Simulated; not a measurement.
# InSiH5O2: results and run times by method

InSiH5O2 (SMILES [OH2+][In-2]=[O+][SiH3]) has 9 atoms, and is taken here as neutral and with spin multiplicity 1. A run at the CCSD(T)/def2-SVP level (97 basis functions) needed 29 s, on 1 thread of an Intel Xeon at 2.5 GHz (Skylake/Cascade Lake).

Neighbour distances: In–O 2.14 to 2.51 Å, Si–O 1.64 Å, Si–H 1.50 Å, O–H 0.96 to 0.99 Å. Single points, computed with an electronic-structure code. Settings: core potential. Each one ran with 1 thread of an Intel Xeon at 2.5 GHz (Skylake/Cascade Lake).

| Method | Basis | Energy (hartree) | Correlation energy (hartree) | HOMO–LUMO gap (eV) | Dipole (D) | Wall time | Notes |
| --- | --- | --- | --- | --- | --- | --- | --- |
| PBE0 | def2-TZVPD (224 functions) | −632.97023 | – | 5.62 | 2.66 | 29 s | also forces |
| MP2 | def2-TZVPP (224 functions) | −631.86610 | −0.90792 | – | – | 20 s | 11 frozen orbitals |
| CCSD(T) | def2-SVP (97 functions) | −631.27563 | −0.62002 | – | – | 29 s | 11 frozen orbitals |

No ratio to PBE0/def2-TZVPD is drawn for MP2/def2-TZVPP or CCSD(T)/def2-SVP, since the runs differ in settings.

Another geometry was used too. Neighbour distances: In–O 2.18 to 2.52 Å, Si–O 1.59 Å, Si–H 1.47 to 1.48 Å, O–H 0.96 to 0.99 Å. Single point, computed with an electronic-structure code. Settings: def2-SVP (97 functions); no search from other starts; core potential. r²SCAN-D4 took 5.1 s on 1 thread of an Intel Xeon at 2.5 GHz (Skylake/Cascade Lake). Result: energy −632.91603 hartree, HOMO–LUMO gap 4.63 eV.

The CCSD(T)/def2-SVP run was launched with `dft run input.yaml --threads 1 --pin off --max-ram 2610MiB --events-out events.jsonl --progress --plain --runs-dir runs`.

Each time is the wall time of a single run on a host shared with other jobs, which makes it rough. The times of the program are those of a development build of December 2026. Unless noted, its times include a search for a lower state from other starts. Results belong to these settings; their convergence is not shown here.
